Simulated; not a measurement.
# Si2HOF2: results and run times by method

Si2HOF2 (SMILES O=[Si-][SiH](F)F) has 6 atoms, and is taken here with a charge of −1 and with spin multiplicity 1. A run at the r²SCAN-D4/def2-SVPD level (125 basis functions) needed 1.4 s, on 2 threads of an Intel Xeon 6975P-C (Granite Rapids). Every run below took under ten seconds.

Neighbour distances: Si–Si 2.26 Å, Si–F 1.66 to 1.71 Å, Si–O 1.54 Å, Si–H 1.51 Å. Single points, run with an electronic-structure code. Each one ran with 2 threads of an Intel Xeon 6975P-C (Granite Rapids).

| Method | Basis | Energy (hartree) | HOMO–LUMO gap (eV) | Wall time | Notes |
| --- | --- | --- | --- | --- | --- |
| r²SCAN-D4 | def2-SVPD (125 functions) | −854.10371 | 2.10 | 1.4 s | no search from other starts |
| HF | STO-3G (34 functions) | −841.51637 | – | 0.12 s |  |

No ratio is drawn from the two times, since the runs differ in settings.

The r²SCAN-D4/def2-SVPD run was launched with `dft run input.yaml --threads 2 --pin off --max-ram 4350MiB --events-out events.jsonl --progress --plain --runs-dir runs`.

Each time is the wall time of a single run on a host shared with other jobs, which makes it rough. The program was a development build of December 2026, and later builds may differ in speed. Unless noted, its times include a search for a lower state from other starts. Results belong to these settings; their convergence is not shown here.
